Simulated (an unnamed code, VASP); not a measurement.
# Sn6Ge10 at 3 levels of theory: results, times and hardware

The system is an interface cell of composition Sn6Ge10. A run at the HSE06 level (16 atoms, 4×4×1 k mesh) took 3.0 min in the unnamed code, on 7 threads of an Arm Neoverse V2.

Cell: 16 atoms, edges of 4.013, 4.013 and 25.833 Å, angles of 90°. Single points with forces, populations and analysis of states, computed with the unnamed code. Settings: a 4×4×1 k mesh; no spin polarisation.

| Method | Basis | Gap (eV) | Largest force (eV/Å) | Wall time | Hardware |
| --- | --- | --- | --- | --- | --- |
| r²SCAN | PAW, 500 eV | none | 0.038 | 4.0 s | 1 × NVIDIA H100 + 4 threads, AMD EPYC 7R13 (Zen 3) |
| HSE06 | PAW, 420 eV | none | 0.165 | 3.0 min | 7 threads, Arm Neoverse V2 |
| HSE06 | PAW, 420 eV | none | 0.165 | 30 s | 1 × NVIDIA H100 + 4 threads, AMD EPYC 7R13 (Zen 3) |

No ratio to r²SCAN is drawn for HSE06 (CPU) or HSE06 (GPU), since the runs differ in hardware or settings.

The cell is the same as above. Single points with forces and stress, computed with VASP 6.6.1. Settings: no spin polarisation.

| Method | Basis | k mesh | Gap (eV) | Largest force (eV/Å) | Hardware |
| --- | --- | --- | --- | --- | --- |
| PBEsol | PAW (Ge_d, Sn_d), 410 eV | 6×6×1 | none | 0.030 | 1 MPI rank, Intel Xeon (Emerald Rapids) |
| r²SCAN | PAW (Ge_d, Sn_d), 450 eV | 4×4×1 | none | 0.037 | 1 MPI rank, AMD EPYC (Zen 5) |

Each step of the r²SCAN (VASP) run was launched with `mpirun -np 1 vasp_std > vasp.out`.

Times are wall-clock times, each measured once on a shared host, where other jobs can slow it. Other jobs may have used the GPU too. The times of the unnamed code are those of a development build of December 2026. The results hold for the settings shown, and need not be converged.
